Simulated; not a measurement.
# The cost of calculations on AuSn4

The system is a crystal of composition AuSn4. A run at the r²SCAN level (10 atoms, 6×6×6 k mesh) needed 5.4 min, on 2 threads of an Intel Xeon Platinum 8259CL (Cascade Lake). Every run below took under ten minutes.

Cell: 10 atoms, space group Ccce, edges of 6.875, 6.875 and 6.604 Å, angles of 90°, 90° and 122.3°, 26.39 Å³ per atom. Single points with forces, stress, bands on a path, DOS, Bader charges, populations and fields on a grid, run with an electronic-structure code. Settings: a 6×6×6 k mesh; no spin polarisation. Each run used 2 threads of an Intel Xeon Platinum 8259CL (Cascade Lake).
- PBE (plane waves to 420 eV with PAW): 3.5 min; no gap, pressure 0.0 GPa, largest force 0.003 eV/Å
- PBEsol (plane waves to 420 eV with PAW): 3.4 min; no gap, pressure −3.3 GPa, largest force 0.104 eV/Å
- r²SCAN (plane waves to 500 eV with PAW): 5.4 min; no gap, pressure −1.9 GPa, largest force 0.046 eV/Å

No ratio to PBE is drawn for r²SCAN, since the runs differ in settings.

The r²SCAN run was launched with `dft run input.yaml --threads 2 --pin off --max-ram 5120MiB --backend cpu --events-out ev --progress --plain --runs-dir out`.

Times are wall-clock times, each measured once on a host shared with other jobs, which makes it rough. The program was a development build of December 2026, and later builds may differ in speed. The results hold for the settings shown, and need not be converged.
